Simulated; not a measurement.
The cost of calculations on Hg32S32F

The system is a supercell of composition Hg32S32F with a charge of −1 per cell. A run at the HSE06 level (65 atoms, 1×1×1 shifted k mesh) needed 36 s, on one NVIDIA GB200 GPU and 8 threads of an Arm Neoverse V2. Every run below took under a minute.

Cell: 65 atoms, edges of 11.754 Å, angles of 90°, 24.98 Å³ per atom. Single point with forces, populations and analysis of states, run with an electronic-structure code. Settings: plane waves to 420 eV with PAW; a 1×1×1 shifted k mesh; no spin polarisation; symmetry off. HSE06 took 36 s on one NVIDIA GB200 GPU and 8 threads of an Arm Neoverse V2. Result: gap 1.72 eV, largest force 0.069 eV/Å.

Starting cell: 65 atoms, edges of 11.754 Å, angles of 90°, 24.98 Å³ per atom. Its atoms' positions may differ from those above. Relaxation of the atoms, run with an electronic-structure code. Further output: populations. Settings: plane waves to 420 eV with PAW; a 1×1×1 shifted k mesh; no spin polarisation; symmetry off. PBEsol took 7.1 s on one NVIDIA GB200 GPU and 8 threads of an Arm Neoverse V2. Result: gap 0.90 eV.

The HSE06 run was launched with:
    dft run in.yaml --threads 8 --pin off --max-ram 118750MiB --runs-dir r --events-out ev --progress --plain --backend cuda --devices 0, --max-vram 170GiB

Times are wall-clock times, each measured once on a host shared with other jobs, which makes it rough. Other jobs may have used the GPU too. The program was a development build of December 2026, and later builds may differ in speed. Gaps lie between the cell's highest filled and lowest empty level on the k mesh. Results belong to these settings; their convergence is not shown here.
